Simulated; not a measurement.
# The cost of calculations on GePH6F

GePH6F has 9 atoms, and is taken here as neutral and with spin multiplicity 1. A geometry optimisation at the B3LYP-D4/def2-SVP level (94 basis functions) took 26 s, on 2 threads of an Arm Neoverse V1. Every run below took under a minute.

Neighbour distances at the start: Ge–F 1.75 Å, Ge–H 1.54 to 1.55 Å, P–H 1.42 to 1.44 Å. No bond of normal length joins GeH3F and PH3, which come within 1.87 Å. Geometry optimisation, computed with an electronic-structure code. Settings: def2-SVP (94 functions). B3LYP-D4 took 26 s on 2 threads of an Arm Neoverse V1. Result: energy −2521.43553 hartree, dipole 2.82 D.

Neighbour distances at the start: Ge–F 1.73 Å, Ge–H 1.55 Å, P–H 1.43 to 1.45 Å. No bond of normal length joins GeH3F and PH3, which come within 2.12 Å. Geometry optimisation, computed with an electronic-structure code. Settings: def2-SVP (94 functions). PBE took 11 s on 2 threads of an AMD EPYC 9R45 (Zen 5). Result: energy −2520.76812 hartree, dipole 2.89 D.

The B3LYP-D4 run was launched with `dft run input.yaml --threads 2 --pin off --max-ram 3072MiB --backend cpu --events-out ev --progress --plain --runs-dir out`.

Each time is the wall time of a single run on a shared host, where other jobs can slow it. The program was a development build of December 2026, and later builds may differ in speed. Unless noted, its times include a search for a lower state from other starts. The results hold for the settings shown, and need not be converged.
